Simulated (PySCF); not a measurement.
# How long does PBE0 take for C5H7N?

C5H7N (SMILES C=NC12CC1C2) has 13 atoms, and is taken here as neutral and with spin multiplicity 1. A TDDFT calculation at the PBE0 level (207 basis functions) needed 26 s in PySCF, on 1 thread of an Arm Neoverse V1.

Neighbour distances: C–N 1.26 to 1.36 Å, C–C 1.49 to 1.51 Å, C–H 1.07 to 1.09 Å. TDDFT calculations with polarisability, computed with PySCF 2.14.0 (with in-house routines). Settings: density fitting. Each run used 1 thread of an Arm Neoverse V1.

| Method | Basis | Lowest singlet excitation (eV) | HOMO–LUMO gap (eV) | Wall time | Notes |
| --- | --- | --- | --- | --- | --- |
| OPBE | 6-31G-J (100 functions) | 4.50 | 4.08 | 12 s | 6 singlets; Tamm–Dancoff |
| PBE0 | Sadlej pVTZ (207 functions) | 4.71 | 5.99 | 26 s | 6 singlets and 5 triplets; Tamm–Dancoff; also fields on a grid |

No cost ratio is given, since the runs differ in settings.

Each time is the wall time of a single run on a shared host, where other jobs can slow it. Results belong to these settings; their convergence is not shown here.
